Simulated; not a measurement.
# Timings for Al4H5: PBE, CCSD(T) and more

Al4H5 has 9 atoms, and is taken here with a charge of +1 and with spin multiplicity 1. A run at the CCSD(T)/def2-TZVPP level (238 basis functions) finished in 32 s, on 4 threads of an Arm Neoverse V1, building on an earlier run. Every run below took under a minute.

Neighbour distances: Al–Al 2.57 to 2.97 Å, Al–H 1.64 to 1.67 Å. Single points, computed with an electronic-structure code. Settings: no search from other starts; started from an earlier run. Each run used 4 threads of an Arm Neoverse V1.

| Method | Basis | Energy (hartree) | Correlation energy (hartree) | HOMO–LUMO gap (eV) | Wall time | Notes |
| --- | --- | --- | --- | --- | --- | --- |
| BLYP-D4 | def2-TZVP (178 functions) | −972.49063 | – | 1.37 | 1.8 s |  |
| PBE-D4 | def2-TZVP (178 functions) | −971.91356 | – | 1.31 | 1.9 s | also forces |
| r²SCAN-D4 | def2-TZVP (178 functions) | −972.33348 | – | 1.49 | 3.4 s |  |
| B3LYP-D4 | def2-TZVP (178 functions) | −972.56776 | – | 2.55 | 2.4 s |  |
| PBE0-D4 | def2-TZVP (178 functions) | −972.00129 | – | 2.79 | 2.4 s |  |
| r²SCANh-D4 | def2-TZVP (178 functions) | −972.32618 | – | 2.05 | 3.6 s |  |
| MP2 | def2-TZVP (178 functions) | −970.60188 | −0.26886 | – | 1.5 s | 20 frozen orbitals |
| CCSD(T) | def2-TZVPP (238 functions) | −970.69886 | −0.36460 | – | 32 s | 20 frozen orbitals |

No ratio to PBE-D4/def2-TZVP is drawn for the higher levels, since the runs differ in settings.

The CCSD(T)/def2-TZVPP run was launched with `dft run in.yaml --threads 4 --pin off --events-out ev --progress --plain --max-ram 4787MiB`.

Times are wall-clock times, each measured once on a host shared with other jobs, which makes it rough. The times of the program are those of a development build of December 2026. The results hold for the settings shown, and need not be converged.
